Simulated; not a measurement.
# What r²SCAN and CCSD(T) cost for C4H7BF2Se

C4H7BF2Se (SMILES FB(F)C1CCC[Se]1) has 15 atoms, and is taken here as neutral and with spin multiplicity 1. A run at the CCSD(T)/def2-SVP level (165 basis functions) took 81 s, on 4 threads of an Arm Neoverse V2. Every run below took under five minutes.

Neighbour distances include: C–Se 1.99 to 2.03 Å, B–F 1.33 Å, C–C 1.53 Å, B–C 1.56 Å. Single points, computed with an electronic-structure code. Each run used 4 threads of an Arm Neoverse V2.

| Method | Basis | Energy (hartree) | Correlation energy (hartree) | Wall time | Notes |
| --- | --- | --- | --- | --- | --- |
| MP2 | def2-TZVPP (363 functions) | −2780.78900 | −1.54133 | 13 s | 16 frozen orbitals |
| CCSD(T) | def2-SVP (165 functions) | −2779.82884 | −1.32642 | 81 s | 16 frozen orbitals |

No ratio is drawn from the two times, since the runs differ in settings.

Another geometry was used too. Neighbour distances include: C–Se 1.98 to 2.03 Å, B–F 1.32 Å, C–C 1.52 to 1.53 Å, B–C 1.57 Å. Single point, run with an electronic-structure code. Settings: def2-SVP (165 functions); no search from other starts. r²SCAN-D4 took 2.5 s on 4 threads of an Arm Neoverse V2. Result: energy −2782.08946 hartree.

The CCSD(T)/def2-SVP run was launched with `dft run input.yaml --threads 4 --pin off --max-ram 7830MiB --events-out events.jsonl --progress --plain --runs-dir runs`.

Times are wall-clock times, each measured once on a host shared with other jobs, which makes it rough. The program was a development build of December 2026, and later builds may differ in speed. Unless noted, its times include a search for a lower state from other starts. The results hold for the settings shown, and need not be converged.
